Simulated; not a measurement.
# C4H9ClGeO at 3 levels of theory: results, times and hardware

C4H9ClGeO (SMILES Cl[C]1([GeH3])CCOC1) has 16 atoms, and is taken here as neutral and with spin multiplicity 1. A run at the CCSD(T)/def2-SVP level (165 basis functions) took 2.4 min, on 2 threads of an Arm Neoverse V1. Every run below took under five minutes.

Neighbour distances include: Ge–C 1.97 Å, C–Cl 1.82 Å, C–O 1.41 Å, C–C 1.52 Å. Single points, run with an electronic-structure code. Hardware for each run: 2 threads of an Arm Neoverse V1.

| Method | Basis | Energy (hartree) | Correlation energy (hartree) | Wall time | Notes |
| --- | --- | --- | --- | --- | --- |
| MP2 | def2-TZVPP (371 functions) | −2767.87956 | −1.36629 | 32 s | 19 frozen orbitals |
| CCSD(T) | def2-SVP (165 functions) | −2767.03782 | −1.20688 | 2.4 min | 19 frozen orbitals |

No cost ratio is given, since the runs differ in settings.

Another geometry was used too. Neighbour distances include: Ge–C 1.98 Å, C–Cl 1.80 Å, C–O 1.41 to 1.42 Å, C–C 1.52 to 1.53 Å. Single point, computed with an electronic-structure code. Settings: def2-SVP (165 functions); no search from other starts. r²SCAN-D4 took 6.6 s on 2 threads of an Arm Neoverse V1. Result: energy −2769.49888 hartree, HOMO–LUMO gap 5.89 eV.

The CCSD(T)/def2-SVP run was launched with `dft run input.yaml --threads 2 --pin off --max-ram 5220MiB --events-out events.jsonl --progress --plain --runs-dir runs`.

Times are wall-clock times, each measured once on a host shared with other jobs, which makes it rough. The program was a development build of December 2026, and later builds may differ in speed. Unless noted, its times include a search for a lower state from other starts. The results hold for the settings shown, and need not be converged.
